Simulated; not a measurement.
The cost of calculations on Cs2F

Cs2F has 3 atoms, and is taken here with a charge of −1 and with spin multiplicity 3, which need not be its ground state. A run at the PBE0-D4/def2-TZVPD level (104 basis functions) needed 7.0 s, on 4 threads of an AMD EPYC 7571.

Neighbour distances: Cs–Cs 4.63 Å, Cs–F 2.56 Å. Single points, computed with an electronic-structure code. Settings: def2-TZVPD (104 functions); unrestricted; no search from other starts; core potential. Each run used 4 threads of an AMD EPYC 7571.

Method     Energy (hartree)  Wall time  Notes
PBE-D4     −140.21312        4.5 s      started from an earlier run
r²SCAN-D4  −140.26784        9.5 s      started from an earlier run
PBE0-D4    −140.19419        7.0 s

No ratio to PBE-D4 is drawn for r²SCAN-D4 or PBE0-D4, because of different settings or a start from an earlier run. The highest filled level lies above zero in at least one run, where the extra charge is then held only by the finite basis.

The PBE0-D4 run was launched with:
    dft run in.yaml --threads 4 --pin off --events-out ev --progress --plain --max-ram 3916MiB

Each time is the wall time of a single run on a host shared with other jobs, which makes it rough. The program was a development build of December 2026, and later builds may differ in speed. The results hold for the settings shown, and need not be converged.
